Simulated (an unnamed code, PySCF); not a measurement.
# The cost of calculations on Si3NH9

Si3NH9 (SMILES N[SiH2][SiH2][SiH3]) has 13 atoms, and is taken here as neutral and with spin multiplicity 1. A run at the CCSD(T)/def2-TZVPP level (283 basis functions) needed 2.7 min in the unnamed code, on 4 threads of an Arm Neoverse V2. Every run below took under five minutes.

Neighbour distances: Si–Si 2.34 Å, Si–N 1.72 Å, Si–H 1.49 to 1.50 Å, N–H 1.01 Å. Single points, computed with the unnamed code. Hardware for each run: 4 threads of an Arm Neoverse V2.

| Method | Basis | Energy (hartree) | Correlation energy (hartree) | HOMO–LUMO gap (eV) | Dipole (D) | Wall time | Notes |
| --- | --- | --- | --- | --- | --- | --- | --- |
| PBE-D4 | def2-TZVPP (283 functions) | −928.18615 | – | 4.82 | 1.58 | 3.5 s | also forces |
| r²SCAN-D4 | def2-TZVPP (283 functions) | −928.59814 | – | 5.41 | 1.59 | 6.0 s | also forces |
| PBE0-D4 | def2-TZVPP (283 functions) | −928.28336 | – | 6.95 | – | 3.8 s |  |
| ωB97M-V | def2-TZVPP (283 functions) | −928.59714 | – | 10.76 | 1.57 | 15 s | also forces |
| ωB97X-V | def2-TZVPP (283 functions) | −928.55765 | – | 11.26 | – | 9.5 s |  |
| B2PLYP | def2-TZVPP (283 functions) | −928.29316 | – | – | – | 6.5 s | 16 frozen orbitals |
| MP2 | def2-QZVPP (537 functions) | −927.23510 | −0.64191 | – | – | 27 s | 16 frozen orbitals |
| CCSD(T) | def2-TZVPP (283 functions) | −927.25625 | −0.69299 | – | – | 2.7 min | 16 frozen orbitals |

With matching settings and hardware, r²SCAN-D4/def2-TZVPP took about 1.7 times as long as PBE-D4/def2-TZVPP, and ωB97M-V/def2-TZVPP about 4.2 times. No ratio to PBE-D4/def2-TZVPP is drawn for the other higher levels, since the runs differ in settings.

Another geometry was used too. Neighbour distances: Si–Si 2.31 Å, Si–N 1.73 Å, Si–H 1.47 to 1.48 Å, N–H 1.01 Å. TDDFT calculations with polarisability, run with PySCF 2.14.0 (with in-house routines). Settings: density fitting. Each run used 1 thread of an Intel Xeon Platinum 8375C (Ice Lake).

| Method | Basis | Lowest singlet excitation (eV) | HOMO–LUMO gap (eV) | Notes |
| --- | --- | --- | --- | --- |
| OLYP | IGLO-III (257 functions) | 4.71 | 4.62 | 3 singlets and 5 triplets; Tamm–Dancoff |
| PBE0 | def2-SVPD (164 functions) | 5.43 | 6.73 | 6 singlets and 2 triplets; also fields on a grid |

The CCSD(T)/def2-TZVPP run was launched with `dft run in.yaml --threads 4 --pin off --events-out ev --progress --plain --max-ram 10444MiB`.

Each time is the wall time of a single run on a shared host, where other jobs can slow it. The times of the unnamed code are those of a development build of December 2026. Unless noted, its times include a search for a lower state from other starts. Results belong to these settings; their convergence is not shown here.
